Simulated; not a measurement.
# Timings for C4H4F4: BHLYP and HSE06

C4H4F4 (SMILES FCC=CC(F)(F)F) has 12 atoms, and is taken here as neutral and with spin multiplicity 3, which need not be its ground state. A run at the HSE06/def2-mTZVPP level (192 basis functions) took 6.5 s, on 4 threads of an Arm Neoverse V2. Every run below took under ten seconds.

Neighbour distances: C–F 1.34 to 1.37 Å, C–C 1.33 to 1.50 Å, C–H 1.08 to 1.10 Å. Single point with forces, run with an electronic-structure code. Settings: def2-mTZVPP (192 functions); unrestricted. BHLYP-D3(BJ) took 7.0 s on 4 threads of an Arm Neoverse V2. Result: energy −554.01842 hartree, dipole 4.22 D.

Another geometry was used too. Neighbour distances: C–F 1.02 to 1.33 Å, C–C 1.15 to 1.63 Å, C–H 1.07 to 1.16 Å. No bond of normal length joins C4H2F4, H and H, which come within 1.40 Å. The geometry need not be a minimum. Single point with forces, computed with an electronic-structure code. Settings: def2-mTZVPP (192 functions); unrestricted; no search from other starts. HSE06 took 6.5 s on 4 threads of an Arm Neoverse V2. Result: energy −553.24407 hartree, dipole 2.47 D.

The HSE06 run was launched with `dft run in.yaml --threads 4 --pin off --events-out ev --progress --plain --max-ram 11315MiB`.

Each time is the wall time of a single run on a shared host, where other jobs can slow it. The program was a development build of December 2026, and later builds may differ in speed. Unless noted, its times include a search for a lower state from other starts. The results hold for the settings shown, and need not be converged.
